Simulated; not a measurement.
# The cost of calculations on Co4CuSi8

The system is a supercell of composition Co4CuSi8. A run at the r²SCAN level (13 atoms, 3×3×3 k mesh) needed 21 s, on 4 threads of an Intel Xeon Platinum 8488C (Sapphire Rapids). Every run below took under a minute.

Cell: 13 atoms, edges of 5.360 Å, angles of 90°, 11.85 Å³ per atom. Single points with forces, computed with an electronic-structure code. Settings: no spin polarisation. Each run used 4 threads of an Intel Xeon Platinum 8488C (Sapphire Rapids).

| Method | Basis | k mesh | Gap (eV) | Largest force (eV/Å) | Wall time |
| --- | --- | --- | --- | --- | --- |
| PBE | PAW (an earlier set), 420 eV | 6×6×6 | none | 0.017 | 50 s |
| r²SCAN | PAW (an earlier set), 500 eV | 3×3×3 | none | 0.067 | 21 s |

No cost ratio is given, since the runs differ in settings.

The r²SCAN run was launched with `dft run input.yaml --threads 4 --pin off --max-ram 9420MiB --backend cpu --events-out ev --progress --plain --runs-dir out`.

Each time is the wall time of a single run on a host shared with other jobs, which makes it rough. The program was a development build of December 2026, and later builds may differ in speed. Results belong to these settings; their convergence is not shown here.
